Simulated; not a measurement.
# Timings for Li2F: PBE, PBE0 and more

Li2F has 3 atoms, and is taken here with a charge of +1 and with spin multiplicity 3, which need not be its ground state. A run at the PBE0-D4/def2-TZVP level (59 basis functions) needed 0.55 s, on 4 threads of an Arm Neoverse V2. Every run below took under ten seconds.

Neighbour distances: Li–F 1.67 Å, Li–Li 2.76 Å. Single points, run with an electronic-structure code. Settings: def2-TZVP (59 functions); unrestricted; no search from other starts. Hardware for each run: 4 threads of an Arm Neoverse V2.
- PBE-D4 (started from an earlier run): 0.45 s; energy −114.37077 hartree
- r²SCAN-D4 (started from an earlier run): 1.2 s; energy −114.46659 hartree
- PBE0-D4: 0.55 s; energy −114.38716 hartree

No ratio to PBE-D4 is drawn for r²SCAN-D4 or PBE0-D4, because of different settings or a start from an earlier run.

The PBE0-D4 run was launched with `dft run in.yaml --threads 4 --pin off --events-out ev --progress --plain --max-ram 3916MiB`.

Times are wall-clock times, each measured once on a shared host, where other jobs can slow it. The program was a development build of December 2026, and later builds may differ in speed. The results hold for the settings shown, and need not be converged.
